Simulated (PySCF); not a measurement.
# C6H3ClO3: results and run times by method

C6H3ClO3 (SMILES O=Cc1ccc(C(=O)Cl)o1) has 13 atoms, and is taken here as neutral and with spin multiplicity 1. An NMR calculation at the PBE0/pcSseg-1 level (192 basis functions) needed 26 s in PySCF, on 1 thread of an Arm Neoverse V2.

Neighbour distances: C–Cl 1.76 Å, C–O 1.19 to 1.34 Å, C–C 1.38 to 1.46 Å, C–H 1.07 to 1.10 Å. NMR calculations, run with PySCF 2.14.0 (with in-house routines). Settings: density fitting.
- OLYP (6-31G*, 150 functions): 52 s on 1 thread of an Arm Neoverse N1; mean C shielding 57.4 ppm, mean H shielding 24.43 ppm, HOMO–LUMO gap 2.68 eV
- PBE0 (pcSseg-1, 192 functions; also field gradients and a triplet excitation): 26 s on 1 thread of an Arm Neoverse V2; mean C shielding 33.6 ppm, mean H shielding 23.18 ppm, HOMO–LUMO gap 4.93 eV

No cost ratio is given, since the runs differ in hardware and settings.

Times are wall-clock times, each measured once on a host shared with other jobs, which makes it rough. The results hold for the settings shown, and need not be converged.
